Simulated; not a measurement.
# How long does B3LYP take for In7Sb6F3?

In7Sb6F3 has 16 atoms, and is taken here with a charge of +1 and with spin multiplicity 2. A run at the B3LYP-D4/def2-TZVP level (743 basis functions) took 27 s, on one NVIDIA H100 GPU and 2 threads of an AMD EPYC 7R13 (Zen 3), building on an earlier run. Every run below took under a minute.

Neighbour distances include: Sb–Sb 2.74 to 2.91 Å, In–Sb 2.78 to 3.45 Å, In–In 3.04 to 3.52 Å, Sb–F 2.17 Å. Single points, computed with an electronic-structure code. Settings: def2-TZVP (743 functions); unrestricted; no search from other starts; density fitting; core potential. Each one ran with one NVIDIA H100 GPU and 2 threads of an AMD EPYC 7R13 (Zen 3).
- PBE-D4 (started from an earlier run): 18 s; energy −3072.41182 hartree
- B3LYP-D4 (started from an earlier run): 27 s; energy −3073.60641 hartree
- PBE0-D4: 34 s; energy −3072.39421 hartree

No ratio to PBE-D4 is drawn for B3LYP-D4 or PBE0-D4, because of different settings or a start from an earlier run.

The B3LYP-D4 run was launched with `dft run in.yaml --threads 2 --pin off --events-out ev --progress --plain --max-ram 32768MiB --backend cuda --devices 0, --max-vram 18GiB`.

Each time is the wall time of a single run on a host shared with other jobs, which makes it rough. Other jobs may have used the GPU too. The times of the program are those of a development build of December 2026. The results hold for the settings shown, and need not be converged.
